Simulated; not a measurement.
# How long does r²SCAN take for AlBN2?

AlBN2 has 4 atoms, and is taken here as neutral and with spin multiplicity 3, which need not be its ground state. A run at the r²SCAN-D4/def2-SVP level (60 basis functions) took 5.1 s, on 1 thread of an Intel Xeon at 2.5 GHz (Skylake/Cascade Lake). Every run below took under ten seconds.

Neighbour distances: Al–N 1.86 Å, N–N 1.47 Å, B–N 1.40 Å. Single points, computed with an electronic-structure code. Settings: unrestricted. Hardware for each run: 1 thread of an Intel Xeon at 2.5 GHz (Skylake/Cascade Lake).
- r²SCAN-D4 (def2-SVP, 60 functions; no search from other starts): 5.1 s; energy −376.36723 hartree
- HF (STO-3G, 24 functions): 3.6 s; energy −370.76205 hartree

No ratio is drawn from the two times, since the runs differ in settings. A busy host probably lengthened the run of HF/STO-3G.

The r²SCAN-D4/def2-SVP run was launched with `dft run input.yaml --threads 1 --pin off --max-ram 2610MiB --events-out events.jsonl --progress --plain --runs-dir runs`.

Each time is the wall time of a single run on a host shared with other jobs, which makes it rough. The times of the program are those of a development build of December 2026. Unless noted, its times include a search for a lower state from other starts. The results hold for the settings shown, and need not be converged.
